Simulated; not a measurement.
# Timings for Ti18H2O37: PBE, HSE06 and more

The system is a slab of composition Ti18H2O37. A run at the HSE06-D3(BJ) level (57 atoms, 3×2×1 k mesh) took 29 s, on one NVIDIA H100 GPU and 4 threads of an AMD EPYC 7R13 (Zen 3). Every run below took under a minute.

Cell: 57 atoms, edges of 6.497, 8.877 and 24.527 Å, angles of 90°. Single points, run with an electronic-structure code. Settings: a 3×2×1 k mesh; no spin polarisation. Each run used one NVIDIA H100 GPU and 4 threads of an AMD EPYC 7R13 (Zen 3).
- PBE-D3(BJ) (plane waves to 420 eV with PAW; also forces): 3.0 s; gap 1.40 eV, largest force 2.676 eV/Å
- RPBE (plane waves to 420 eV with PAW; also forces): 2.9 s; gap 1.42 eV, largest force 2.820 eV/Å
- r²SCAN+rVV10 (plane waves to 500 eV with PAW; also forces): 10 s; gap 1.64 eV, largest force 2.920 eV/Å
- HSE06-D3(BJ) (plane waves to 420 eV with PAW): 29 s; gap 2.67 eV

No ratio to PBE-D3(BJ) is drawn for r²SCAN+rVV10 or HSE06-D3(BJ), since the runs differ in settings. From PBE-D3(BJ) to HSE06-D3(BJ) the gap goes from 1.40 to 2.67 eV. The forces show that the atoms are well away from equilibrium.

Each time is the wall time of a single run on a host shared with other jobs, which makes it rough. Other jobs may have used the GPU too. The times of the program are those of a development build of December 2026. Gaps lie between the cell's highest filled and lowest empty level on the k mesh. Results belong to these settings; their convergence is not shown here.
